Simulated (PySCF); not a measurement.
# Timings for C3H5FN2Si: ωB97X-D and WP04

C3H5FN2Si (SMILES N#CC(CF)=N[SiH3]) has 12 atoms, and is taken here as neutral and with spin multiplicity 1. An NMR calculation at the WP04/pcSseg-1 level (151 basis functions) needed 15 s in PySCF, on 1 thread of an Arm Neoverse V2. Every run below took under a minute.

Neighbour distances include: Si–N 1.72 Å, C–F 1.36 Å, C–N 1.14 to 1.25 Å, C–C 1.44 to 1.52 Å. NMR calculations, computed with PySCF 2.14.0 (with in-house routines). Settings: pcSseg-1 (151 functions); density fitting. Each one ran with 1 thread of an Arm Neoverse V2.
- WP04 (continuum solvent, benzene): 15 s; mean C shielding 55.3 ppm, mean H shielding 27.08 ppm, HOMO–LUMO gap 4.60 eV
- ωB97X-D (continuum solvent, methanol): 17 s; mean C shielding 63.1 ppm, mean H shielding 26.39 ppm, HOMO–LUMO gap 9.36 eV

No ratio is drawn from the two times, since the runs differ in settings.

Times are wall-clock times, each measured once on a shared host, where other jobs can slow it. Results belong to these settings; their convergence is not shown here.
